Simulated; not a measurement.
# The cost of calculations on C2H6CuO2P

C2H6CuO2P has 12 atoms, and is taken here as neutral and with spin multiplicity 1. A geometry optimisation at the B3LYP/def2-svp level (135 basis functions) took 3.3 min, on 6 threads of an Arm Neoverse N1. Every run below took under five minutes.

Neighbour distances at the start include: Cu–P 2.16 Å, Cu–O 1.84 Å, C–O 1.27 Å, C–C 1.51 Å. Geometry optimisations, run with an electronic-structure code.
- PBE (def2-tzvp, 242 functions): 2.7 min on 6 threads of an AMD EPYC (Zen 3); energy −2211.66606 hartree, dipole 3.86 D
- B3LYP (def2-svp, 135 functions): 3.3 min on 6 threads of an Arm Neoverse N1; energy −2211.75875 hartree, dipole 4.91 D

No ratio is drawn from the two times, since the runs differ in hardware and settings.

The B3LYP/def2-svp run was launched with `dft run input.yaml --threads 6 --pin off --max-ram 10240MiB --backend cpu --events-out ev --progress --plain --runs-dir out`.

Each time is the wall time of a single run on a shared host, where other jobs can slow it. The times of the program are those of a development build of December 2026. Unless noted, its times include a search for a lower state from other starts. Results belong to these settings; their convergence is not shown here.
